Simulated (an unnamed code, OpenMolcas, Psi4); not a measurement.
# The cost of calculations on MoO3

MoO3 has 4 atoms, and is taken here as neutral and with spin multiplicity 1. A run at the CCSD(T)/def2-TZVPP level (149 basis functions) needed 9.0 s in the unnamed code, on 4 threads of an AMD EPYC 9B45 (Zen 5), building on an earlier run.

Neighbour distances: Mo–O 1.70 Å. Single points, run with the unnamed code. Settings: no search from other starts; core potential; started from an earlier run. Each run used 4 threads of an AMD EPYC 9B45 (Zen 5).

| Method | Basis | Energy (hartree) | Correlation energy (hartree) | HOMO–LUMO gap (eV) | Dipole (D) | Wall time | Notes |
| --- | --- | --- | --- | --- | --- | --- | --- |
| BLYP-D4 | def2-TZVP (133 functions) | −294.05595 | – | 1.82 | – | 0.35 s |  |
| PBE-D4 | def2-TZVP (133 functions) | −293.89150 | – | 1.97 | 4.87 | 0.40 s | also forces |
| B97M-V | def2-TZVP (133 functions) | −293.98977 | – | 2.42 | – | 1.1 s |  |
| r²SCAN-D4 | def2-TZVP (133 functions) | −293.99822 | – | 2.50 | – | 0.60 s |  |
| HF | def2-TZVP (133 functions) | −292.16575 | – | 10.94 | – | 0.25 s |  |
| B3LYP-D4 | def2-TZVP (133 functions) | −294.07182 | – | 3.66 | – | 0.45 s |  |
| PBE0-D4 | def2-TZVP (133 functions) | −293.78969 | – | 4.27 | – | 0.40 s |  |
| ωB97M-V | def2-TZVP (133 functions) | −293.87684 | – | 8.35 | – | 1.1 s |  |
| B2PLYP | def2-TZVP (133 functions) | −293.82701 | – | – | – | 0.75 s | 3 frozen orbitals |
| MP2 | def2-TZVP (133 functions) | −293.45463 | −1.28887 | – | – | 0.55 s | 3 frozen orbitals |
| RPA@PBE | def2-TZVP (133 functions) | −293.80940 | −1.72283 | – | – | 0.75 s | 3 frozen orbitals |
| CCSD(T) | def2-TZVPP (149 functions) | −293.50479 | −1.32769 | – | – | 9.0 s | 3 frozen orbitals |

No ratio to PBE-D4/def2-TZVP is drawn for the higher levels, since the runs differ in settings.

Another geometry was used too. Neighbour distances: Mo–O 1.69 Å. Single points, computed with Psi4 1.11. Settings: def2-SVPD (103 functions); core potential.

| Method | Energy (hartree) | Correlation energy (hartree) | HOMO–LUMO gap (eV) | Dipole (D) | Notes |
| --- | --- | --- | --- | --- | --- |
| PBE | −293.60957 | – | 2.08 | 4.68 | also forces |
| TPSS | −293.81903 | – | 2.32 | 4.78 | also forces |
| HF | −291.87923 | – | 11.09 | 5.67 | also forces |
| B3LYP | −293.78470 | – | 3.79 | 4.91 |  |
| B2PLYP | −293.48383 | – | – | – | 3 frozen orbitals; density fitting for correlation |
| MP2 | −292.97221 | −1.09298 | – | – | 3 frozen orbitals |
| MP3 | −292.79984 | −0.92061 | – | – | 3 frozen orbitals |
| CCSD | −292.86343 | −0.98420 | – | – | 3 frozen orbitals |

No ratio to PBE is drawn for the higher levels, since the runs differ in hardware or settings. MP2 gives 111 % of the correlation energy of CCSD.

The geometry is the same as just above. Single points, run with the unnamed code.

| Method | Basis | Energy (hartree) | Correlation energy (hartree) | HOMO–LUMO gap (eV) | Wall time | Hardware | Notes |
| --- | --- | --- | --- | --- | --- | --- | --- |
| PBE | def2-SVPD (103 functions) | −293.60957 | – | 2.08 | 8.4 s | 1 thread, Arm Neoverse V1 | core potential |
| CCSDT(Q) | STO-3G (42 functions) | −4157.99087 | −0.49715 | – | 9.0 s | 1 thread, AMD EPYC 7R43 (Zen 3) | 17 frozen orbitals |

No ratio is drawn from the two times, since the runs differ in hardware and settings.

The geometry is the same as just above. Single points, run with OpenMolcas 26.06. Settings: core potential.

| Method | Basis | Energy (hartree) | Correlation energy (hartree) | HOMO–LUMO gap (eV) | Dipole (D) | Notes |
| --- | --- | --- | --- | --- | --- | --- |
| PBE | def2-SVPD (103 functions) | −293.60957 | – | 2.08 | 4.68 | also forces |
| r²SCAN | def2-SVPD (103 functions) | −293.71301 | – | 2.64 | 4.86 | also forces |
| HF | def2-SVPD (103 functions) | −291.87924 | – | 11.09 | 5.67 | also forces |
| B3LYP | def2-SVPD (103 functions) | −293.78470 | – | 3.79 | 4.91 | also forces |
| B2PLYP | def2-SVPD (103 functions) | −293.48378 | – | – | – | 3 frozen orbitals |
| MP2 | def2-SVPD (103 functions) | −292.97221 | −1.09298 | – | – | 3 frozen orbitals |
| CCSD | def2-SV(P) (66 functions) | −292.65314 | −0.85989 | – | – | 3 frozen orbitals |

The CCSD(T)/def2-TZVPP run was launched with `dft run in.yaml --threads 4 --pin off --events-out ev --progress --plain --max-ram 3916MiB`.

Times are wall-clock times, each measured once on a shared host, where other jobs can slow it. The times of the unnamed code are those of a development build of December 2026. Unless noted, its times include a search for a lower state from other starts. The results hold for the settings shown, and need not be converged.
